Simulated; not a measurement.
How long does CCSD(T) take for CH4MgSi?

CH4MgSi (SMILES [CH2]1[MgH-][SiH+]1) has 7 atoms, and is taken here as neutral and with spin multiplicity 1. A run at the CCSD(T)/def2-TZVPP level (161 basis functions) finished in 35 s, on 2 threads of an Intel Xeon at 2.5 GHz (Skylake/Cascade Lake).

Neighbour distances include: Mg–Si 2.57 Å, Si–C 1.78 Å, Mg–C 2.30 Å, Si–H 1.51 Å. Single points, computed with an electronic-structure code. Each run used 2 threads of an Intel Xeon at 2.5 GHz (Skylake/Cascade Lake).

Method   Basis                       Energy (hartree)  Correlation energy (hartree)  HOMO–LUMO gap (eV)  Dipole (D)  Wall time  Notes
PBE0     def2-TZVPD (151 functions)  −529.75083        –                             4.35                0.84        9.0 s      also forces
CCSD(T)  def2-TZVPP (161 functions)  −529.23663        −0.55522                      –                   –           35 s       7 frozen orbitals

No ratio is drawn from the two times, since the runs differ in settings.

Another geometry was used too. Neighbour distances include: Mg–Si 2.51 Å, Si–C 1.83 Å, Mg–C 2.21 Å, Si–H 1.52 Å. Single point, run with an electronic-structure code. Settings: def2-SVP (70 functions); no search from other starts. r²SCAN-D4 took 1.7 s on 2 threads of an Intel Xeon at 2.5 GHz (Skylake/Cascade Lake). Result: energy −529.72774 hartree.

The CCSD(T)/def2-TZVPP run was launched with:
    dft run input.yaml --threads 2 --pin off --max-ram 4350MiB --events-out events.jsonl --progress --plain --runs-dir runs

Each time is the wall time of a single run on a host shared with other jobs, which makes it rough. The program was a development build of December 2026, and later builds may differ in speed. Unless noted, its times include a search for a lower state from other starts. The results hold for the settings shown, and need not be converged.
